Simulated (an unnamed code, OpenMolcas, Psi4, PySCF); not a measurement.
# LiO at 18 levels of theory: results, times and hardware

LiO has 2 atoms, and is taken here as neutral and with spin multiplicity 2. A run at the CCSDT/pcseg-2 level (45 basis functions) needed 87 s in the unnamed code, on 1 thread of an AMD EPYC 7B13 (Zen 3).

Neighbour distances: Li–O 1.68 Å. The geometry need not be a minimum. Single points, computed with the unnamed code.

| Method | Basis | Energy (hartree) | Correlation energy (hartree) | Wall time | Hardware | Notes |
| --- | --- | --- | --- | --- | --- | --- |
| PBE | cc-pVDZ (28 functions) | −82.57541 | – | 1.2 s | 1 thread, AMD EPYC 7B13 (Zen 3) | unrestricted |
| r²SCAN | cc-pVDZ (28 functions) | −82.63995 | – | 1.9 s | 1 thread, AMD EPYC 7B13 (Zen 3) | unrestricted |
| HF | cc-pVDZ (28 functions) | −82.28295 | – | 0.24 s | 1 thread, AMD EPYC 7B13 (Zen 3) | unrestricted |
| B3LYP | cc-pVDZ (28 functions) | −82.69051 | – | 0.81 s | 1 thread, AMD EPYC 7B13 (Zen 3) | unrestricted |
| PBE0 | cc-pVDZ (28 functions) | −82.58098 | – | 0.88 s | 1 thread, AMD EPYC 7B13 (Zen 3) | unrestricted |
| ωB97M-V | cc-pVDZ (28 functions) | −82.65490 | – | 3.7 s | 1 thread, AMD EPYC 7B13 (Zen 3) | unrestricted |
| B2PLYP | cc-pVDZ (28 functions) | −82.60614 | – | 0.88 s | 1 thread, AMD EPYC 7B13 (Zen 3) | 2 frozen orbitals; unrestricted |
| MP2 | 6-31G (18 functions) | −82.35810 | −0.09569 | 0.27 s | 1 thread, Intel Xeon at 2.8 GHz | 1 frozen orbital; restricted open-shell; also forces |
| RPA@PBE | cc-pVDZ (28 functions) | −82.52842 | −0.25690 | 2.0 s | 1 thread, AMD EPYC 7B13 (Zen 3) | 2 frozen orbitals; unrestricted |
| FIC-NEVPT4(SD)(7,4) | cc-pVDZ (28 functions) | −82.44632 | – | 0.45 s | 1 thread, Intel Xeon at 2.8 GHz | frozen core; restricted open-shell |
| CCSD(T) | cc-pVDZ (28 functions) | −82.45074 | −0.16780 | 1.2 s | 1 thread, AMD EPYC 7B13 (Zen 3) | 2 frozen orbitals; unrestricted |
| CCSD(T) | def2-QZVPP (92 functions) | −82.55682 | −0.23956 | 6.0 s | 4 threads, Arm Neoverse V2 | 2 frozen orbitals; unrestricted |
| CCSDT | pcseg-2 (45 functions) | −82.52479 | −0.22167 | 87 s | 1 thread, AMD EPYC 7B13 (Zen 3) | 2 frozen orbitals; restricted open-shell; also forces |
| CCSDT(Q) | cc-pVDZ (28 functions) | −82.45151 | −0.16856 | 4.8 s | 1 thread, AMD EPYC 7B13 (Zen 3) | 2 frozen orbitals; unrestricted |
| full CI | cc-pVDZ (28 functions) | −82.45144 | – | 1.9 min | 1 thread, AMD EPYC 7B13 (Zen 3) | 2 frozen orbitals; restricted open-shell |

No ratio to PBE/cc-pVDZ is drawn for the higher levels, because of different hardware or settings or searches for a lower state. CCSDT(Q)/cc-pVDZ lies 0.77 millihartree below CCSD(T)/cc-pVDZ.

Neighbour distances: Li–O 1.68 Å. Single points, computed with Psi4 1.11. Settings: def2-TZVPPD (62 functions); unrestricted. Each run used 1 thread of an Intel Xeon at 2.5 GHz (Skylake/Cascade Lake).

| Method | Energy (hartree) | Correlation energy (hartree) | Dipole (D) | Notes |
| --- | --- | --- | --- | --- |
| SVWN5 | −82.02755 | – | 6.37 | also forces |
| r²SCAN | −82.67291 | – | 6.53 | also forces |
| HF | −82.31398 | – | 6.82 | also forces |
| PBE0 | −82.61427 | – | 6.53 | also forces |
| B2PLYP | −82.66461 | – | – | 1 frozen orbital; density fitting for correlation |
| MP2 | −82.55119 | −0.23720 | – | 1 frozen orbital |
| MP3 | −82.56315 | −0.24917 | – | 1 frozen orbital |
| CCSD(T) | −82.57262 | −0.25864 | – | 1 frozen orbital |

MP2 gives 92 % of the correlation energy of CCSD(T).

The geometry is the same as just above. Single points, run with PySCF 2.14.0. Settings: STO-6G (10 functions); unrestricted. Each run used 1 thread of an Arm Neoverse V1.

| Method | Energy (hartree) | Correlation energy (hartree) | Dipole (D) | Notes |
| --- | --- | --- | --- | --- |
| PBE | −82.21236 | – | 2.65 |  |
| r²SCAN | −82.28352 | – | 2.96 |  |
| B3LYP | −82.31861 | – | 3.00 |  |
| B2PLYP | −82.20484 | – | – | 1 frozen orbital |
| MP2 | −81.95131 | −0.02755 | – | 1 frozen orbital |
| CISD | −81.97588 | −0.05212 | – | 1 frozen orbital |
| CCSD(T) | −81.97795 | −0.05420 | – | 1 frozen orbital |
| CCSDT | −81.98303 | −0.05927 | – | 1 frozen orbital |

No ratio to PBE is drawn for the higher levels, because of a very short run. ⟨S²⟩ of the unrestricted determinant reaches 1.09, against 0.75 for a pure spin state. CCSDT lies 5.08 millihartree below CCSD(T). The T1 diagnostic reaches 0.083, so coupled cluster is less dependable here than usual.

The geometry is the same as just above. Single points, run with OpenMolcas 26.06.

| Method | Basis | Energy (hartree) | Dipole (D) | Hardware | Notes |
| --- | --- | --- | --- | --- | --- |
| PBE | def2-TZVPPD (62 functions) | −82.59850 | 6.02 | 1 thread, Arm Neoverse V1 | unrestricted; also forces |
| r²SCAN | def2-TZVPPD (62 functions) | −82.66043 | 6.22 | 1 thread, Arm Neoverse V1 | unrestricted; also forces |
| HF | STO-3G (10 functions) | −81.12692 | 2.53 | 1 thread, Arm Neoverse V1 | unrestricted; also forces |
| B3LYP | def2-TZVPPD (62 functions) | −82.71289 | 6.17 | 1 thread, Arm Neoverse V1 | unrestricted; also forces |
| CCSD | STO-3G (10 functions) | −81.17457 | – | 1 thread, AMD EPYC 9R14 (Zen 4) | 1 frozen orbital; restricted open-shell |

⟨S²⟩ of the unrestricted determinant reaches 1.11, against 0.75 for a pure spin state.

The CCSDT/pcseg-2 run was launched with `dft run in.yaml --threads 1 --pin off --events-out ev --progress --plain --max-ram 2393MiB`.

Times are wall-clock times, each measured once on a shared host, where other jobs can slow it. The times of the unnamed code are those of a development build of December 2026. Unless noted, its times include a search for a lower state from other starts. Results belong to these settings; their convergence is not shown here.
